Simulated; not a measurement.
What PBE and CCSD(T) cost for PdS3

PdS3 has 4 atoms, and is taken here with a charge of −1 and with spin multiplicity 4, which need not be its ground state. A run at the CCSD(T)/def2-SVPD level (115 basis functions) needed 52 s, on 4 threads of an Arm Neoverse V1, building on an earlier run. Every run below took under a minute.

Neighbour distances: Pd–S 2.20 to 2.44 Å, S–S 2.02 Å. Single points, run with an electronic-structure code. Settings: unrestricted; no search from other starts. Each run used 4 threads of an Arm Neoverse V1.

Method      Basis                       Energy (hartree)  Correlation energy (hartree)  Wall time  Notes
PBE-D4      def2-TZVPD (178 functions)  −1322.17942       –                             3.9 s      core potential; started from an earlier run
r²SCAN-D4   def2-TZVPD (178 functions)  −1322.62077       –                             11 s       core potential; started from an earlier run
HF          STO-3G (54 functions)       −6068.86998       –                             1.6 s
LC-ωPBE     def2-TZVPD (178 functions)  −1322.28575       –                             13 s       core potential; started from an earlier run
PBE0-D4     def2-TZVPD (178 functions)  −1322.21637       –                             7.5 s      core potential; started from an earlier run
r²SCANh-D4  def2-TZVPD (178 functions)  −1322.58746       –                             13 s       core potential; started from an earlier run
PBE-QIDH    def2-TZVPD (178 functions)  −1321.81012       –                             14 s       15 frozen orbitals; core potential; started from an earlier run
MP2         def2-TZVPD (178 functions)  −1320.73931       −0.98453                      5.5 s      15 frozen orbitals; core potential; started from an earlier run
RPA@PBE     def2-TZVPD (178 functions)  −1321.18993       −1.55246                      7.0 s      15 frozen orbitals; core potential; started from an earlier run
CCSD(T)     def2-SVPD (115 functions)   −1320.15510       −0.83213                      52 s       15 frozen orbitals; core potential; started from an earlier run

No ratio to PBE-D4/def2-TZVPD is drawn for the higher levels, because of different settings or a start from an earlier run. The highest filled level lies above zero in at least one run, where the extra charge is then held only by the finite basis. The T1 diagnostic reaches 0.048, so coupled cluster is less dependable here than usual.

The CCSD(T)/def2-SVPD run was launched with:
    dft run in.yaml --threads 4 --pin off --events-out ev --progress --plain --max-ram 3916MiB

Times are wall-clock times, each measured once on a host shared with other jobs, which makes it rough. The times of the program are those of a development build of December 2026. The results hold for the settings shown, and need not be converged.
